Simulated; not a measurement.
# The cost of calculations on TiZn2N2

The system is a crystal of composition TiZn2N2. A run at the r²SCAN level (10 atoms, 12×12×4 k mesh) finished in 49 s, on 1 thread of an AMD EPYC 7R43 (Zen 3).

Cell: 10 atoms, space group P6_3/mmc, edges of 3.058, 3.058 and 14.527 Å, angles of 90°, 90° and 120°, 11.76 Å³ per atom. Single points with forces and stress, computed with an electronic-structure code. Settings: no spin polarisation. Each one ran with 1 thread of an AMD EPYC 7R43 (Zen 3).

| Method | Basis | k mesh | Gap (eV) | Pressure (GPa) | Largest force (eV/Å) | Wall time |
| --- | --- | --- | --- | --- | --- | --- |
| PBE | PAW, 420 eV | 12×12×2 | 0.22 | 0.0 | 0.024 | 12 s |
| r²SCAN | PAW, 500 eV | 12×12×4 | 0.28 | −3.7 | 0.019 | 49 s |

No cost ratio is given, since the runs differ in settings.

The r²SCAN run was launched with `dft run input.yaml --threads 1 --pin off --max-ram 2560MiB --backend cpu --events-out ev --progress --plain --runs-dir out`.

Times are wall-clock times, each measured once on a host shared with other jobs, which makes it rough. The program was a development build of December 2026, and later builds may differ in speed. Gaps are read on the k mesh, which can miss the band edges. The results hold for the settings shown, and need not be converged.
